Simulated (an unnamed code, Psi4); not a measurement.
# What PBE and CCSD(T) cost for InF3

InF3 has 4 atoms, and is taken here with a charge of −1 and with spin multiplicity 2. A run at the CCSD(T)/def2-SVPD level (101 basis functions) finished in 4.1 min in the unnamed code, on 1 thread of an Arm Neoverse V1.

Neighbour distances: In–F 1.92 Å. Single points, run with the unnamed code. Settings: def2-SVPD (101 functions); unrestricted; core potential. Each run used 1 thread of an Arm Neoverse V1.

| Method | Energy (hartree) | Correlation energy (hartree) | Wall time | Notes |
| --- | --- | --- | --- | --- |
| PBE | −489.30212 | – | 11 s |  |
| SVWN5 | −487.38258 | – | 6.9 s |  |
| r²SCAN | −489.51819 | – | 30 s |  |
| HF | −487.39600 | – | 8.4 s |  |
| B3LYP | −489.64333 | – | 15 s |  |
| BHLYP | −489.37806 | – | 15 s |  |
| PBE0 | −489.28716 | – | 15 s |  |
| MP2 | −488.10426 | −0.70825 | 8.4 s | 7 frozen orbitals |
| CCSD(T) | −488.12358 | −0.72758 | 4.1 min | 7 frozen orbitals |

No ratio to PBE is drawn for the higher levels, because of different settings or searches for a lower state. The highest filled level lies above zero in at least one run, where the extra charge is then held only by the finite basis. MP2 gives 97 % of the correlation energy of CCSD(T).

The geometry is the same as above. Single points, computed with Psi4 1.11. Settings: def2-SVPD (101 functions); unrestricted; core potential. Hardware for each run: 1 thread of an Intel Xeon at 2.7 GHz.

| Method | Energy (hartree) | Notes |
| --- | --- | --- |
| revPBE | −489.52340 |  |
| r²SCAN | −489.51851 | also forces |
| PBE0 | −489.28728 | also forces |

No ratio to revPBE is drawn for r²SCAN or PBE0, since the runs differ in settings. The highest filled level lies above zero in at least one run, where the extra charge is then held only by the finite basis.

The CCSD(T) run was launched with `dft run molecule.yaml --threads 1 --pin off --max-ram 2610MiB --events-out events.jsonl --progress --plain --runs-dir runs`.

Each time is the wall time of a single run on a host shared with other jobs, which makes it rough. The unnamed code was a development build of December 2026, and later builds may differ in speed. Unless noted, its times include a search for a lower state from other starts. Results belong to these settings; their convergence is not shown here.
